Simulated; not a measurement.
# What HF and r²SCAN cost for GaSiH3OCl

GaSiH3OCl (SMILES O[SiH2][Ga+][Cl]) has 7 atoms, and is taken here with a charge of +1 and with spin multiplicity 1. A run at the r²SCAN-D4/def2-SVP level (97 basis functions) needed 1.6 s, on 1 thread of an Intel Xeon 6975P-C (Granite Rapids).

Neighbour distances include: Ga–Cl 2.09 Å, Ga–Si 2.60 Å, Si–O 1.61 Å, Si–H 1.47 Å. Single points, computed with an electronic-structure code. Each one ran with 1 thread of an Intel Xeon 6975P-C (Granite Rapids).
- r²SCAN-D4 (def2-SVP, 97 functions; no search from other starts): 1.6 s; energy −2750.74575 hartree, HOMO–LUMO gap 5.02 eV
- HF (STO-3G, 44 functions): 0.26 s; energy −2716.52207 hartree

No ratio is drawn from the two times, since the runs differ in settings.

The r²SCAN-D4/def2-SVP run was launched with `dft run input.yaml --threads 1 --pin off --max-ram 2610MiB --events-out events.jsonl --progress --plain --runs-dir runs`.

Each time is the wall time of a single run on a shared host, where other jobs can slow it. The program was a development build of December 2026, and later builds may differ in speed. Unless noted, its times include a search for a lower state from other starts. Results belong to these settings; their convergence is not shown here.
